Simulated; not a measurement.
# ZnNH4OCl: results and run times by method

ZnNH4OCl has 8 atoms, and is taken here as neutral and with spin multiplicity 1. A geometry optimisation at the PBE0-D4/def2-SVP level (97 basis functions) finished in 46 s, on 2 threads of an Arm Neoverse N1. Every run below took under a minute.

Neighbour distances at the start: Zn–Cl 2.10 Å, Zn–O 1.79 Å, O–H 0.96 Å, N–H 1.02 to 1.04 Å. No bond of normal length joins ZnHOCl and NH3, which come within 2.21 Å. Geometry optimisation, run with an electronic-structure code. Settings: def2-SVP (97 functions). PBE0-D4 took 46 s on 2 threads of an Arm Neoverse N1. Result: energy −2371.03043 hartree, dipole 4.62 D.

Neighbour distances at the start: Zn–Cl 2.21 Å, Zn–O 1.79 Å, O–H 0.97 Å, N–H 1.03 to 1.05 Å. No bond of normal length joins ZnHOCl and NH3, which come within 2.57 Å. Geometry optimisation, run with an electronic-structure code. Settings: def2-SVP (97 functions). PBE took 7.6 s on 2 threads of an AMD EPYC 9R45 (Zen 5). Result: energy −2370.94588 hartree, dipole 6.77 D.

The PBE0-D4 run was launched with `dft run input.yaml --threads 2 --pin off --max-ram 3072MiB --backend cpu --events-out ev --progress --plain --runs-dir out`.

Each time is the wall time of a single run on a shared host, where other jobs can slow it. The program was a development build of December 2026, and later builds may differ in speed. Unless noted, its times include a search for a lower state from other starts. The results hold for the settings shown, and need not be converged.
